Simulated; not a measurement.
# CH4ClSi at 6 levels of theory: results, times and hardware

CH4ClSi has 7 atoms, and is taken here with a charge of +1 and with spin multiplicity 1. A run at the CCSD(T)/def2-TZVPP level (171 basis functions) finished in 7.0 s, on 2 threads of an AMD EPYC 9B45 (Zen 5).

Neighbour distances include: Si–Cl 2.24 Å, Si–C 1.68 Å, Cl–H 1.30 Å, Si–H 1.47 Å. Single points, run with an electronic-structure code. Settings: def2-TZVPP (171 functions). Hardware for each run: 2 threads of an AMD EPYC 9B45 (Zen 5).

| Method | Energy (hartree) | Correlation energy (hartree) | HOMO–LUMO gap (eV) | Wall time | Notes |
| --- | --- | --- | --- | --- | --- |
| PBE-D4 | −789.49110 | – | – | 0.65 s |  |
| r²SCAN-D4 | −789.79571 | – | – | 1.2 s |  |
| B3LYP-D4 | −789.92409 | – | – | 0.85 s |  |
| PBE0-D4 | −789.55559 | – | 5.23 | 0.80 s |  |
| ωB97M-V | −789.80598 | – | – | 2.4 s |  |
| CCSD(T) | −788.85405 | −0.54185 | – | 7.0 s | 11 frozen orbitals |

At the same numerical settings on the same kind of machine, ωB97M-V took about 2.0 times as long as r²SCAN-D4, and CCSD(T) about 5.8 times. No ratio to r²SCAN-D4 is drawn for B3LYP-D4 or PBE0-D4, because of a very short run.

The CCSD(T) run was launched with `dft run in.yaml --threads 2 --pin off --events-out ev --progress --plain --max-ram 4352MiB`.

Times are wall-clock times, each measured once on a shared host, where other jobs can slow it. The program was a development build of December 2026, and later builds may differ in speed. Unless noted, its times include a search for a lower state from other starts. Results belong to these settings; their convergence is not shown here.
